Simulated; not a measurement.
# Sn3: results and run times by method

Sn3 has 3 atoms, and is taken here as neutral and with spin multiplicity 3, which need not be its ground state. A run at the RPA@PBE/def2-TZVP level (150 basis functions) needed 6.0 s, on 4 threads of an Arm Neoverse V1, building on an earlier run. Every run below took under a minute.

Neighbour distances: Sn–Sn 2.84 Å. Single points, run with an electronic-structure code. Settings: def2-TZVP (150 functions); unrestricted; no search from other starts; core potential; started from an earlier run. Each one ran with 4 threads of an Arm Neoverse V1.

| Method | Energy (hartree) | Correlation energy (hartree) | Wall time | Notes |
| --- | --- | --- | --- | --- |
| PBE-D4 | −642.96231 | – | 2.0 s |  |
| revPBE-D4 | −643.10920 | – | 2.2 s |  |
| r²SCAN-D4 | −643.19533 | – | 5.5 s |  |
| HF | −640.09557 | – | 8.0 s |  |
| BHLYP-D4 | −642.74705 | – | 5.0 s |  |
| PBE0-D4 | −642.97513 | – | 3.6 s |  |
| ωB97X-V | −642.85887 | – | 32 s |  |
| MP2 | −641.01382 | −0.91824 | 11 s | 12 frozen orbitals |
| RPA@PBE | −641.27663 | −1.22458 | 6.0 s | 12 frozen orbitals |

No ratio to PBE-D4 is drawn for the higher levels, because of a start from an earlier run.

The RPA@PBE run was launched with `dft run in.yaml --threads 4 --pin off --events-out ev --progress --plain --max-ram 3916MiB`.

Each time is the wall time of a single run on a host shared with other jobs, which makes it rough. The program was a development build of December 2026, and later builds may differ in speed. Results belong to these settings; their convergence is not shown here.
